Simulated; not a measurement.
How long does r²SCAN take for Al4AsN3?

The system is a crystal of composition Al4AsN3. A run at the r²SCAN level (8 atoms, 8×8×4 k mesh) finished in 14 s, on 2 threads of an AMD EPYC 7R13 (Zen 3). Every run below took under five minutes.

Cell: 8 atoms, space group P-4m2, edges of 3.301, 3.301 and 9.380 Å, angles of 90°, 12.78 Å³ per atom. Single points with forces, stress and bands on a path, computed with an electronic-structure code. Settings: an 8×8×4 k mesh; no spin polarisation. Hardware for each run: 2 threads of an AMD EPYC 7R13 (Zen 3).

Method  Basis        Gap (eV)  Pressure (GPa)  Largest force (eV/Å)  Wall time
PBE     PAW, 420 eV  none      3.4             0.291                 9.0 s
r²SCAN  PAW, 500 eV  none      0.0             0.001                 14 s

No ratio is drawn from the two times, since the runs differ in settings.

Starting cell: 8 atoms, space group P-4m2, edges of 3.299, 3.299 and 9.595 Å, angles of 90°, 13.06 Å³ per atom. Relaxation of cell and atoms, computed with an electronic-structure code. Settings: plane waves to 500 eV with PAW; an 8×8×4 k mesh; no spin polarisation. r²SCAN took 74 s on 2 threads of an AMD EPYC 7R13 (Zen 3). Result: relaxed volume 12.78 Å³/atom, no gap.

The r²SCAN (single point) run was launched with:
    dft run input.yaml --threads 2 --pin off --max-ram 29491MiB --backend cpu --events-out ev --progress --plain --runs-dir out

Times are wall-clock times, each measured once on a shared host, where other jobs can slow it. The program was a development build of December 2026, and later builds may differ in speed. Results belong to these settings; their convergence is not shown here.
